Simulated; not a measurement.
# CsO3Br: results and run times by method

The system is a crystal of composition CsO3Br. A run at the r²SCAN level (5 atoms, 6×6×6 k mesh) took 27 s, on 1 thread of an AMD EPYC 7R43 (Zen 3), building on an earlier run.

Cell: 5 atoms, space group R3m, edges of 4.814 Å, angles of 87°, 22.22 Å³ per atom. Single points, run with an electronic-structure code. Settings: a 6×6×6 k mesh; no spin polarisation. Each run used 1 thread of an AMD EPYC 7R43 (Zen 3).
- PBE (plane waves to 420 eV with PAW; also forces, stress, bands on a path, DOS, Bader charges, populations and fields on a grid): 2.5 min; gap 4.27 eV, pressure 0.0 GPa, largest force 0.002 eV/Å
- PBEsol (plane waves to 420 eV with PAW; also forces, stress, bands on a path, DOS, Bader charges, populations and fields on a grid): 2.3 min; gap 4.22 eV, pressure −2.1 GPa, largest force 0.356 eV/Å
- r²SCAN (plane waves to 500 eV with PAW; started from an earlier run; also analysis of states): 27 s; gap 4.64 eV

No ratio to PBE is drawn for r²SCAN, since the runs differ in settings.

The r²SCAN run was launched with `dft run input.yaml --threads 1 --pin off --max-ram 2560MiB --backend cpu --events-out ev --progress --plain --runs-dir out`.

Times are wall-clock times, each measured once on a shared host, where other jobs can slow it. The times of the program are those of a development build of December 2026. Gaps are read on the k mesh, which can miss the band edges. Results belong to these settings; their convergence is not shown here.
